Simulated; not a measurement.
# The cost of calculations on Si2Se4

Si2Se4 has 6 atoms, and is taken here with a charge of +1 and with spin multiplicity 2. A run at the RPA@PBE/def2-TZVP level (266 basis functions) needed 15 s, on 4 threads of an Arm Neoverse V2, building on an earlier run.

Neighbour distances: Si–Se 2.11 to 2.28 Å. Single points, computed with an electronic-structure code. Settings: unrestricted; no search from other starts. Each one ran with 4 threads of an Arm Neoverse V2.

| Method | Basis | Energy (hartree) | Correlation energy (hartree) | Wall time | Notes |
| --- | --- | --- | --- | --- | --- |
| LDA | def2-TZVP (266 functions) | −10169.15413 | – | 4.0 s | started from an earlier run |
| PBE-D4 | def2-TZVP (266 functions) | −10183.40251 | – | 9.0 s | started from an earlier run; also forces |
| r²SCAN-D4 | def2-TZVP (266 functions) | −10185.01349 | – | 20 s | started from an earlier run |
| HF | STO-3G (90 functions) | −10065.39512 | – | 4.2 s |  |
| PBE0-D4 | def2-TZVP (266 functions) | −10183.73402 | – | 25 s | started from an earlier run |
| B2PLYP | def2-TZVP (266 functions) | −10183.33234 | – | 55 s | 46 frozen orbitals; started from an earlier run |
| MP2 | def2-TZVP (266 functions) | −10178.36859 | −1.23050 | 27 s | 46 frozen orbitals; started from an earlier run |
| RPA@PBE | def2-TZVP (266 functions) | −10178.91088 | −1.90777 | 15 s | 46 frozen orbitals; started from an earlier run |

No ratio to PBE-D4/def2-TZVP is drawn for the higher levels, since the runs differ in settings. ⟨S²⟩ of the unrestricted determinant reaches 1.31, against 0.75 for a pure spin state.

The RPA@PBE/def2-TZVP run was launched with `dft run in.yaml --threads 4 --pin off --events-out ev --progress --plain --max-ram 4787MiB`.

Times are wall-clock times, each measured once on a host shared with other jobs, which makes it rough. The times of the program are those of a development build of December 2026. The results hold for the settings shown, and need not be converged.
